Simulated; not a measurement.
The cost of calculations on B13

B13 has 13 atoms, and is taken here with a charge of +1 and with spin multiplicity 3, which need not be its ground state. A run at the PBE0-D4/def2-TZVP level (403 basis functions) took 42 s, on 4 threads of an Arm Neoverse V2, building on an earlier run. Every run below took under a minute.

Neighbour distances: B–B 1.59 to 1.85 Å. Single points, computed with an electronic-structure code. Settings: unrestricted; no search from other starts. Hardware for each run: 4 threads of an Arm Neoverse V2.

Method     Basis                      Energy (hartree)  Wall time  Notes
PBE-D4     def2-TZVP (403 functions)  −322.08280        19 s       started from an earlier run
revPBE-D4  def2-TZVP (403 functions)  −322.54947        18 s       started from an earlier run
r²SCAN-D4  def2-TZVP (403 functions)  −322.36049        39 s       started from an earlier run
HF         STO-3G (65 functions)      −316.02583        1.8 s
PBE0-D4    def2-TZVP (403 functions)  −322.11514        42 s       started from an earlier run

No ratio to PBE-D4/def2-TZVP is drawn for r²SCAN-D4/def2-TZVP or PBE0-D4/def2-TZVP, because of a start from an earlier run. ⟨S²⟩ of the unrestricted determinant reaches 2.47, against 2.00 for a pure spin state.

The PBE0-D4/def2-TZVP run was launched with:
    dft run in.yaml --threads 4 --pin off --events-out ev --progress --plain --max-ram 6963MiB

Times are wall-clock times, each measured once on a host shared with other jobs, which makes it rough. The program was a development build of December 2026, and later builds may differ in speed. The results hold for the settings shown, and need not be converged.
